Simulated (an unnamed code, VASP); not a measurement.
# Na2ZnSe2 at 2 levels of theory: results, times and hardware

The system is a crystal of composition Na2ZnSe2. A relaxation of cell and atoms at the r²SCAN+rVV10 level (10 atoms, 4×4×6 k mesh) took 1.8 min in the unnamed code, on 4 threads of an Arm Neoverse V1.

Starting cell: 10 atoms, space group Cmcm, edges of 7.585, 7.585 and 4.917 Å, angles of 90°, 90° and 122.7°, 23.81 Å³ per atom. Relaxation of cell and atoms, run with the unnamed code. Further output: fields on a grid. Settings: plane waves to 500 eV with PAW; a 4×4×6 k mesh; no spin polarisation. r²SCAN+rVV10 took 1.8 min on 4 threads of an Arm Neoverse V1. Result: relaxed volume 23.68 Å³/atom, gap 0.27 eV.

The cell is the same as at the start above. Single point with forces and stress, computed with VASP 6.6.1. Settings: plane waves to 500 eV with PAW (Na_pv, Se, Zn); a 4×4×4 k mesh; no spin polarisation; PBEsol. Result: gap 0.02 eV, pressure 0.1 GPa, largest force 0.029 eV/Å.

The r²SCAN+rVV10 run was launched with `dft run input.yaml --threads 4 --pin off --max-ram 4608MiB --backend cpu --events-out ev --progress --plain --runs-dir out`.

Times are wall-clock times, each measured once on a host shared with other jobs, which makes it rough. The unnamed code was a development build of December 2026, and later builds may differ in speed. Gaps are read on the k mesh, which can miss the band edges. Results belong to these settings; their convergence is not shown here.
